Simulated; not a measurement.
# The cost of calculations on Sr2ReZnO6

The system is a crystal of composition Sr2ReZnO6. A relaxation of cell and atoms at the r²SCAN level (10 atoms, 5×5×5 k mesh) finished in 12 s, on 4 threads of an AMD EPYC 9R45 (Zen 5). Every run below took under five minutes.

Starting cell: 10 atoms, space group I4/m, edges of 5.620 Å, angles of 120.5°, 120.5° and 89.2°, 12.46 Å³ per atom. Relaxations of cell and atoms, computed with an electronic-structure code.
- PBE (plane waves to 420 eV with PAW; 4×4×4 mesh; spin-polarised; also populations): 93 s on 1 thread of an Arm Neoverse V1; relaxed volume 12.74 Å³/atom, no gap, net moment 1.00 μB
- r²SCAN (plane waves to 500 eV with PAW (an earlier set); 5×5×5 mesh; no spin polarisation): 12 s on 4 threads of an AMD EPYC 9R45 (Zen 5); relaxed volume 12.38 Å³/atom, no gap

No cost ratio is given, since the runs differ in hardware and settings.

The r²SCAN run was launched with `dft run input.yaml --threads 4 --pin off --max-ram 10240MiB --backend cpu --events-out ev --progress --plain --runs-dir out`.

Each time is the wall time of a single run on a host shared with other jobs, which makes it rough. The program was a development build of December 2026, and later builds may differ in speed. The results hold for the settings shown, and need not be converged.
